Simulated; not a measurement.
# The cost of calculations on H2SeS2

H2SeS2 has 5 atoms, and is taken here as neutral and with spin multiplicity 1. A run at the CCSD(T)/def2-TZVPP level (160 basis functions) took 32 s, on 2 threads of an Arm Neoverse V2.

Neighbour distances: Se–S 2.30 Å, S–S 1.94 Å, Se–H 1.47 Å, S–H 1.36 Å. Single points, run with an electronic-structure code. Settings: def2-TZVPP (160 functions). Hardware for each run: 2 threads of an Arm Neoverse V2.

| Method | Energy (hartree) | Correlation energy (hartree) | HOMO–LUMO gap (eV) | Wall time | Notes |
| --- | --- | --- | --- | --- | --- |
| PBE-D4 | −3198.45374 | – | – | 1.4 s |  |
| r²SCAN-D4 | −3199.07997 | – | – | 3.3 s |  |
| B3LYP-D4 | −3199.22106 | – | – | 2.3 s |  |
| PBE0-D4 | −3198.58480 | – | 4.07 | 2.3 s |  |
| ωB97M-V | −3198.95376 | – | – | 7.5 s |  |
| CCSD(T) | −3196.75235 | −0.70021 | – | 32 s | 19 frozen orbitals |

At the same numerical settings on the same kind of machine, r²SCAN-D4 took about 2.3 times as long as PBE-D4, ωB97M-V about 5.2 times and CCSD(T) about 22 times.

The CCSD(T) run was launched with `dft run in.yaml --threads 2 --pin off --events-out ev --progress --plain --max-ram 4352MiB`.

Times are wall-clock times, each measured once on a shared host, where other jobs can slow it. The program was a development build of December 2026, and later builds may differ in speed. Unless noted, its times include a search for a lower state from other starts. The results hold for the settings shown, and need not be converged.
